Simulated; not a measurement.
# What PBE0 and CCSD cost for CH4ClNO2W

CH4ClNO2W (SMILES C[N]=[W](=[O])([OH])[Cl]) has 10 atoms, and is taken here as neutral and with spin multiplicity 3, which need not be its ground state. A run at the CCSD/def2-SVP level (126 basis functions) took 4.1 min, on 4 threads of an Intel Xeon 6975P-C (Granite Rapids). Every run below took under five minutes.

Neighbour distances include: W–Cl 2.29 Å, W–O 1.70 to 1.89 Å, W–N 1.74 Å, C–N 1.42 Å. Single point, run with an electronic-structure code. Settings: def2-SVP (126 functions); restricted open-shell; core potential. CCSD (9 frozen orbitals) took 4.1 min on 4 threads of an Intel Xeon 6975P-C (Granite Rapids). Result: energy −771.06241 hartree, correlation energy −1.13780 hartree.

Another geometry was used too. Neighbour distances include: W–Cl 2.30 Å, W–O 1.70 to 1.89 Å, W–N 1.74 Å, C–N 1.42 Å. Single point, computed with an electronic-structure code. Settings: def2-SVPD (180 functions); unrestricted; core potential. PBE0 took 42 s on 2 threads of an Arm Neoverse V2. Result: energy −772.30014 hartree.

The CCSD/def2-SVP run was launched with `dft run in.yaml --threads 4 --pin off --events-out ev --progress --plain --max-ram 11315MiB`.

Each time is the wall time of a single run on a shared host, where other jobs can slow it. The program was a development build of December 2026, and later builds may differ in speed. Unless noted, its times include a search for a lower state from other starts. The results hold for the settings shown, and need not be converged.
